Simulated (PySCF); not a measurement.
What PBE and CCSD(T) cost for C2H6I

C2H6I has 9 atoms, and is taken here with a charge of +1 and with spin multiplicity 1. A run at the CCSD(T)/def2-TZVPP level (196 basis functions) finished in 14 min in PySCF, on 2 threads of an AMD EPYC 7R43 (Zen 3).

Neighbour distances: C–I 2.13 Å, C–H 1.09 Å. Single points, run with PySCF 2.14.0. Settings: def2-TZVPP (196 functions); density fitting; core potential. Each run used 2 threads of an AMD EPYC 7R43 (Zen 3).

Method     Energy (hartree)  Correlation energy (hartree)  HOMO–LUMO gap (eV)  Wall time  Notes
PBE-D4     −377.13165        –                             4.58                16 s
SVWN5      −376.06923        –                             4.51                15 s
r²SCAN-D4  −377.31871        –                             5.06                25 s
B3LYP-D4   −377.36459        –                             6.25                15 s
PBE0-D4    −377.17006        –                             6.73                14 s
ωB97M-V    −377.17649        –                             10.95               71 s
PBE-QIDH   −377.00109        –                             –                   15 s       6 frozen orbitals
MP2        −376.48210        −0.85524                      –                   4.2 s      6 frozen orbitals
CCSD(T)    −376.50816        −0.88130                      –                   14 min     6 frozen orbitals

At the same numerical settings on the same kind of machine, PBE-QIDH took about as long as PBE-D4, MP2 about 0.26 times as long and CCSD(T) about 52 times as long. A ratio under one can come from fewer iterations or a quieter host. MP2 gives 97 % of the correlation energy of CCSD(T).

The CCSD(T) run was launched with:
    python input.py

Each time is the wall time of a single run on a shared host, where other jobs can slow it. Results belong to these settings; their convergence is not shown here.
